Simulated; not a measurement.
How long does r²SCAN take for CH8BNO?

CH8BNO (SMILES [BH3-][OH+]CN) has 12 atoms, and is taken here as neutral and with spin multiplicity 1. A run at the r²SCAN-D4/def2-SVP level (96 basis functions) took 1.6 s, on 2 threads of an Arm Neoverse V1. Every run below took under ten seconds.

Neighbour distances include: C–O 1.44 Å, C–N 1.44 Å, B–O 1.66 Å, O–H 0.97 Å. Single points, run with an electronic-structure code. Each run used 2 threads of an Arm Neoverse V1.

Method     Basis                    Energy (hartree)  Wall time  Notes
r²SCAN-D4  def2-SVP (96 functions)  −197.44353        1.6 s      no search from other starts
HF         STO-3G (28 functions)    −193.99615        0.12 s

No cost ratio is given, since the runs differ in settings.

The r²SCAN-D4/def2-SVP run was launched with:
    dft run input.yaml --threads 2 --pin off --max-ram 4350MiB --events-out events.jsonl --progress --plain --runs-dir runs

Each time is the wall time of a single run on a host shared with other jobs, which makes it rough. The times of the program are those of a development build of December 2026. Unless noted, its times include a search for a lower state from other starts. Results belong to these settings; their convergence is not shown here.
